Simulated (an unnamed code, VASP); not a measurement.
# The cost of calculations on Li2AuI3

The system is a crystal of composition Li2AuI3. A relaxation of cell and atoms at the r²SCAN+rVV10 level (6 atoms, 6×6×6 k mesh) finished in 4.5 min in the unnamed code, on 2 threads of an Arm Neoverse V1.

Starting cell: 6 atoms, space group Immm, edges of 8.167 Å, angles of 150.3°, 131.5° and 57.9°, 33.40 Å³ per atom. Relaxation of cell and atoms, run with the unnamed code. Further output: fields on a grid. Settings: plane waves to 500 eV with PAW; a 6×6×6 k mesh; no spin polarisation. r²SCAN+rVV10 took 4.5 min on 2 threads of an Arm Neoverse V1. Result: relaxed volume 34.48 Å³/atom, gap 2.10 eV.

The cell is the same as at the start above. Single point with forces and stress, run with VASP 6.6.1. Settings: plane waves to 750 eV with PAW (Au, I, Li_sv); a 6×6×6 k mesh; no spin polarisation; PBEsol. Result: gap 1.64 eV, pressure 0.0 GPa, largest force 0.015 eV/Å.

The r²SCAN+rVV10 run was launched with `dft run input.yaml --threads 2 --pin off --max-ram 2211MiB --backend cpu --events-out ev --progress --plain --runs-dir out`.

Each time is the wall time of a single run on a shared host, where other jobs can slow it. The unnamed code was a development build of December 2026, and later builds may differ in speed. Gaps are read on the k mesh, which can miss the band edges. The results hold for the settings shown, and need not be converged.
